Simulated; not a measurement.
What r²SCAN and CCSD(T) cost for C3HAl

C3HAl (SMILES [CH+]=C=[C][Al]) has 5 atoms, and is taken here with a charge of +1 and with spin multiplicity 2. A run at the CCSD(T)/def2-SVP level (65 basis functions) finished in 36 s, on 1 thread of an AMD EPYC (Zen 3).

Neighbour distances: Al–C 1.98 Å, C–C 1.26 to 1.31 Å, C–H 1.08 Å. Single points, run with an electronic-structure code. Settings: unrestricted. Hardware for each run: 1 thread of an AMD EPYC (Zen 3).

Method   Basis                       Energy (hartree)  Correlation energy (hartree)  Wall time  Notes
MP2      def2-TZVPP (149 functions)  −356.14049        −0.39404                      3.6 min    8 frozen orbitals
CCSD(T)  def2-SVP (65 functions)     −355.92703        −0.39280                      36 s       8 frozen orbitals

No ratio is drawn from the two times, since the runs differ in settings. ⟨S²⟩ of the unrestricted determinant reaches 2.01, against 0.75 for a pure spin state. The T1 diagnostic reaches 0.074, so coupled cluster is less dependable here than usual.

Another geometry was used too. Neighbour distances: Al–C 1.93 Å, C–C 1.25 to 1.31 Å, C–H 1.06 Å. Single point, computed with an electronic-structure code. Settings: def2-SVP (65 functions); unrestricted; no search from other starts. r²SCAN-D4 took 8.1 s on 1 thread of an AMD EPYC (Zen 3). Result: energy −356.61690 hartree.

⟨S²⟩ of the unrestricted determinant reaches 1.43, against 0.75 for a pure spin state.

The CCSD(T)/def2-SVP run was launched with:
    dft run input.yaml --threads 1 --pin off --max-ram 2610MiB --events-out events.jsonl --progress --plain --runs-dir runs

Each time is the wall time of a single run on a host shared with other jobs, which makes it rough. The times of the program are those of a development build of December 2026. Unless noted, its times include a search for a lower state from other starts. The results hold for the settings shown, and need not be converged.
